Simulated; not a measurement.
Timings for SiHO2: PBE, CCSD(T) and more

SiHO2 has 4 atoms, and is taken here as neutral and with spin multiplicity 2. A run at the CCSD(T)/def2-TZVPP level (118 basis functions) finished in 16 s, on 2 threads of an Intel Xeon Platinum 8559C (Emerald Rapids). Every run below took under a minute.

Neighbour distances: Si–O 1.70 Å, O–O 1.47 Å, O–H 0.97 Å. Single points, computed with an electronic-structure code. Settings: def2-TZVPP (118 functions); unrestricted. Each one ran with 2 threads of an Intel Xeon Platinum 8559C (Emerald Rapids).

Method     Energy (hartree)  Correlation energy (hartree)  Wall time  Notes
PBE-D4     −440.11488        –                             2.5 s
r²SCAN-D4  −440.30261        –                             4.2 s
B3LYP-D4   −440.43094        –                             1.7 s
PBE0-D4    −440.12227        –                             1.8 s
ωB97M-V    −440.34662        –                             7.0 s
CCSD(T)    −439.69926        −0.58345                      16 s       7 frozen orbitals

No ratio to PBE-D4 is drawn for the higher levels, because of different settings or searches for a lower state.

The CCSD(T) run was launched with:
    dft run in.yaml --threads 2 --pin off --events-out ev --progress --plain --max-ram 4352MiB

Each time is the wall time of a single run on a shared host, where other jobs can slow it. The times of the program are those of a development build of December 2026. Unless noted, its times include a search for a lower state from other starts. The results hold for the settings shown, and need not be converged.
